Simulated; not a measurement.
# LiBaSi: results and run times by method

The system is a crystal of composition LiBaSi. A run at the r²SCAN level (3 atoms, 12×12×12 k mesh) finished in 2.6 min, on 1 thread of an Arm Neoverse V1. Every run below took under five minutes.

Cell: 3 atoms, space group P-6m2, edges of 4.924, 4.924 and 3.965 Å, angles of 90°, 90° and 120°, 27.75 Å³ per atom. Single points with forces, stress and fields on a grid, run with an electronic-structure code. Settings: no spin polarisation. Each run used 1 thread of an Arm Neoverse V1.
- PBE (plane waves to 420 eV with PAW; 12×12×8 mesh): 17 s; no gap, pressure 0.0 GPa
- PBEsol (plane waves to 420 eV with PAW; 12×12×12 mesh; also bands on a path, DOS, Bader charges and populations): 87 s; no gap, pressure −1.3 GPa
- r²SCAN (plane waves to 500 eV with PAW; 12×12×12 mesh; also bands on a path, DOS, Bader charges and populations): 2.6 min; no gap, pressure 0.3 GPa

No ratio to PBE is drawn for r²SCAN, since the runs differ in settings.

The r²SCAN run was launched with `dft run input.yaml --threads 1 --pin off --max-ram 2560MiB --backend cpu --events-out ev --progress --plain --runs-dir out`.

Times are wall-clock times, each measured once on a shared host, where other jobs can slow it. The program was a development build of December 2026, and later builds may differ in speed. Results belong to these settings; their convergence is not shown here.
